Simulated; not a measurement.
# The cost of calculations on C9H21As

C9H21As has 31 atoms, and is taken here as neutral and with spin multiplicity 3, which need not be its ground state. A run at the PBE0-D4/def2-TZVP level (453 basis functions) took 4.3 min, on 6 threads of an Intel Xeon at 2.5 GHz. Every run below took under five minutes.

Neighbour distances: C–As 2.03 Å, C–C 1.53 Å, C–H 1.11 Å. Single points, computed with an electronic-structure code. Settings: def2-TZVP (453 functions); unrestricted; no search from other starts. Hardware for each run: 6 threads of an Intel Xeon at 2.5 GHz.

| Method | Energy (hartree) | Wall time | Notes |
| --- | --- | --- | --- |
| PBE-D4 | −2590.60530 | 86 s | started from an earlier run |
| r²SCAN-D4 | −2591.19622 | 2.4 min | started from an earlier run |
| PBE0-D4 | −2590.73084 | 4.3 min |  |

No ratio to PBE-D4 is drawn for r²SCAN-D4 or PBE0-D4, because of different settings or a start from an earlier run.

The PBE0-D4 run was launched with `dft run in.yaml --threads 6 --pin off --events-out ev --progress --plain --max-ram 7833MiB`.

Times are wall-clock times, each measured once on a shared host, where other jobs can slow it. The times of the program are those of a development build of December 2026. Results belong to these settings; their convergence is not shown here.
